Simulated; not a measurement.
# Be3Se3: results and run times by method

Be3Se3 has 6 atoms, and is taken here with a charge of −1 and with spin multiplicity 2. A run at the RPA@PBE/def2-TZVPD level (237 basis functions) needed 14 s, on 4 threads of an Arm Neoverse V2, building on an earlier run. Every run below took under a minute.

Neighbour distances: Be–Se 2.08 Å, Be–Be 2.22 Å. Single points, computed with an electronic-structure code. Settings: def2-TZVPD (237 functions); unrestricted; no search from other starts; started from an earlier run. Hardware for each run: 4 threads of an Arm Neoverse V2.

| Method | Energy (hartree) | Correlation energy (hartree) | Wall time | Notes |
| --- | --- | --- | --- | --- |
| LDA | −7238.37565 | – | 4.1 s |  |
| PBE-D4 | −7248.06742 | – | 9.5 s | also forces |
| r²SCAN-D4 | −7249.17967 | – | 19 s |  |
| BHLYP-D4 | −7249.18782 | – | 26 s |  |
| PBE0-D4 | −7248.31590 | – | 21 s |  |
| ωB97X-V | −7248.54890 | – | 31 s |  |
| MP2 | −7244.76462 | −1.01151 | 12 s | 27 frozen orbitals |
| RPA@PBE | −7245.25089 | −1.56541 | 14 s | 27 frozen orbitals |

No ratio to PBE-D4 is drawn for the higher levels, since the runs differ in settings. The highest filled level lies above zero in at least one run, where the extra charge is then held only by the finite basis.

The RPA@PBE run was launched with `dft run in.yaml --threads 4 --pin off --events-out ev --progress --plain --max-ram 4787MiB`.

Times are wall-clock times, each measured once on a host shared with other jobs, which makes it rough. The program was a development build of December 2026, and later builds may differ in speed. Results belong to these settings; their convergence is not shown here.
